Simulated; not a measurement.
# What PBE and r²SCAN cost for FeBr4

The system is a crystal of composition FeBr4. A run at the r²SCAN level (5 atoms, 6×6×6 k mesh) needed 93 s, on 1 thread of an Arm Neoverse V2. Every run below took under five minutes.

Cell: 5 atoms, space group F-43m, edges of 7.469 Å, angles of 60°, 58.92 Å³ per atom. Single points with forces, stress and populations, run with an electronic-structure code. Settings: a 6×6×6 k mesh; spin-polarised. Hardware for each run: 1 thread of an Arm Neoverse V2.
- PBE (plane waves to 420 eV with PAW; started from an earlier run; also bands on a path, DOS, Bader charges and fields on a grid): 2.7 min; no gap, pressure 0.0 GPa, largest force 0.001 eV/Å, net moment 4.00 μB
- r²SCAN (plane waves to 500 eV with PAW): 93 s; no gap, pressure −0.1 GPa, largest force 0.040 eV/Å, net moment 4.00 μB

No cost ratio is given, since the runs differ in settings.

The r²SCAN run was launched with `dft run input.yaml --threads 1 --pin off --max-ram 2560MiB --backend cpu --events-out ev --progress --plain --runs-dir out`.

Each time is the wall time of a single run on a shared host, where other jobs can slow it. The times of the program are those of a development build of December 2026. With spin, its times can include a search for a lower state. Some runs may not have reached the lowest state. Results belong to these settings; their convergence is not shown here.
